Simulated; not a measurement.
# Timings for GaSiNCl2: HF and r²SCAN

GaSiNCl2 has 5 atoms, and is taken here as neutral and with spin multiplicity 1. A run at the r²SCAN-D4/def2-SVP level (100 basis functions) needed 2.6 s, on 1 thread of an Intel Xeon Platinum 8488C (Sapphire Rapids). Every run below took under ten seconds.

Neighbour distances: Ga–Cl 2.34 Å, Si–Cl 1.95 Å, Si–N 1.57 Å. No bond of normal length joins SiNCl and GaCl, which come within 2.58 Å. Single points, computed with an electronic-structure code. Each run used 1 thread of an Intel Xeon Platinum 8488C (Sapphire Rapids).
- r²SCAN-D4 (def2-SVP, 100 functions; no search from other starts): 2.6 s; energy −3188.72285 hartree, HOMO–LUMO gap 2.73 eV
- HF (STO-3G, 50 functions): 2.9 s; energy −3149.27663 hartree

No ratio is drawn from the two times, since the runs differ in settings.

The r²SCAN-D4/def2-SVP run was launched with `dft run input.yaml --threads 1 --pin off --max-ram 2610MiB --events-out events.jsonl --progress --plain --runs-dir runs`.

Each time is the wall time of a single run on a host shared with other jobs, which makes it rough. The program was a development build of December 2026, and later builds may differ in speed. Unless noted, its times include a search for a lower state from other starts. Results belong to these settings; their convergence is not shown here.
